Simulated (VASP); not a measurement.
# How long does r²SCAN take for HfMo2As4?

The system is a crystal of composition HfMo2As4. A run at the r²SCAN level (7 atoms, 10×10×10 k mesh) finished in 37 min in VASP, with 1 MPI rank on an AMD EPYC (Zen 5).

Cell: 7 atoms, space group I4/mmm, edges of 6.754 Å, angles of 137°, 137° and 62.5°, 20.24 Å³ per atom. Single points with forces and stress, computed with VASP 6.6.1. Settings: a 10×10×10 k mesh; no spin polarisation. Each one ran with 1 MPI rank on an AMD EPYC (Zen 5).

| Method | Basis | Gap (eV) | Pressure (GPa) | Largest force (eV/Å) | Wall time | Notes |
| --- | --- | --- | --- | --- | --- | --- |
| PBE | PAW (As, Hf_pv, Mo_sv), 500 eV | none | 0.2 | 0.242 | 11 min |  |
| r²SCAN | PAW (As, Hf_pv, Mo_sv), 550 eV | none | −1.8 | 0.095 | 37 min | also fields on a grid |

No cost ratio is given, since the runs differ in settings. The time of r²SCAN includes a first step with PBE, which took 11 min.

Each step of the r²SCAN run was launched with `mpirun -np 1 vasp_std > vasp.out`.

Each time is the wall time of a single run on a host shared with other jobs, which makes it rough. Results belong to these settings; their convergence is not shown here.
